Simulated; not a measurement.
# How long does HSE06 take for Y3AlN4?

The system is a crystal of composition Y3AlN4. A run at the HSE06 level (8 atoms, 4×4×4 k mesh) finished in 44 s, on one NVIDIA H100 GPU and 2 threads of an AMD EPYC 7R13 (Zen 3). Every run below took under five minutes.

Cell: 8 atoms, space group Cm, edges of 6.357, 6.357 and 6.704 Å, angles of 122.1°, 122.1° and 34°, 15.74 Å³ per atom. Single points with forces, stress and bands on a path, run with an electronic-structure code. Settings: no spin polarisation.

| Method | Basis | k mesh | Gap (eV) | Pressure (GPa) | Largest force (eV/Å) | Wall time | Hardware | Notes |
| --- | --- | --- | --- | --- | --- | --- | --- | --- |
| PBE | PAW, 420 eV | 8×8×6 | 1.81 | 1.4 | 0.164 | 21 s | 2 threads, AMD EPYC 7R13 (Zen 3) |  |
| r²SCAN | PAW, 500 eV | 8×8×6 | 2.21 | 0.0 | 0.003 | 46 s | 2 threads, AMD EPYC 7R13 (Zen 3) | also fields on a grid |
| HSE06 | PAW, 420 eV | 4×4×4 | 2.82 | −1.1 | 0.145 | 44 s | 1 × NVIDIA H100 + 2 threads, AMD EPYC 7R13 (Zen 3) |  |
| PBE0 | PAW, 420 eV | 4×4×4 | 3.50 | −1.1 | 0.138 | 53 s | 1 × NVIDIA H100 + 2 threads, AMD EPYC 7R13 (Zen 3) |  |

No ratio to PBE is drawn for r²SCAN, HSE06 or PBE0, since the runs differ in hardware or settings.

Starting cell: 8 atoms, space group Cm, edges of 6.383, 6.383 and 6.705 Å, angles of 121.9°, 121.9° and 34°, 15.91 Å³ per atom. Relaxation of cell and atoms, run with an electronic-structure code. Settings: plane waves to 500 eV with PAW; a 6×6×4 k mesh; no spin polarisation. r²SCAN took 74 s on 2 threads of an AMD EPYC 7R13 (Zen 3). Result: relaxed volume 15.74 Å³/atom, gap 2.21 eV.

The r²SCAN (relaxation) run was launched with `dft run input.yaml --threads 2 --pin off --max-ram 20275MiB --backend cpu --events-out ev --progress --plain --runs-dir out`.

Each time is the wall time of a single run on a host shared with other jobs, which makes it rough. Other jobs may have used the GPU too. The program was a development build of December 2026, and later builds may differ in speed. Gaps are read on the k mesh, which can miss the band edges. The results hold for the settings shown, and need not be converged.
